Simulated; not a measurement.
# C2H2OSe: results and run times by method

C2H2OSe has 6 atoms, and is taken here as neutral and with spin multiplicity 1. A run at the CCSD(T)/def2-TZVPP level (169 basis functions) finished in 64 s, on 2 threads of an Arm Neoverse V1. Every run below took under five minutes.

Neighbour distances: C–Se 1.75 Å, C–O 1.20 Å, C–C 1.48 Å, C–H 1.09 to 1.11 Å. Single points, computed with an electronic-structure code. Settings: def2-TZVPP (169 functions). Each run used 2 threads of an Arm Neoverse V1.

| Method | Energy (hartree) | Correlation energy (hartree) | HOMO–LUMO gap (eV) | Wall time | Notes |
| --- | --- | --- | --- | --- | --- |
| PBE-D4 | −2553.67709 | – | – | 2.4 s |  |
| r²SCAN-D4 | −2554.11081 | – | – | 4.9 s |  |
| B3LYP-D4 | −2554.25003 | – | – | 2.7 s |  |
| PBE0-D4 | −2553.74834 | – | 3.13 | 2.7 s |  |
| ωB97M-V | −2554.01803 | – | – | 8.0 s |  |
| CCSD(T) | −2552.47538 | −0.85840 | – | 64 s | 12 frozen orbitals |

On like hardware and at like settings, r²SCAN-D4 took about 2.0 times as long as PBE-D4, ωB97M-V about 3.3 times and CCSD(T) about 27 times.

The CCSD(T) run was launched with `dft run in.yaml --threads 2 --pin off --events-out ev --progress --plain --max-ram 4352MiB`.

Times are wall-clock times, each measured once on a host shared with other jobs, which makes it rough. The times of the program are those of a development build of December 2026. Unless noted, its times include a search for a lower state from other starts. The results hold for the settings shown, and need not be converged.
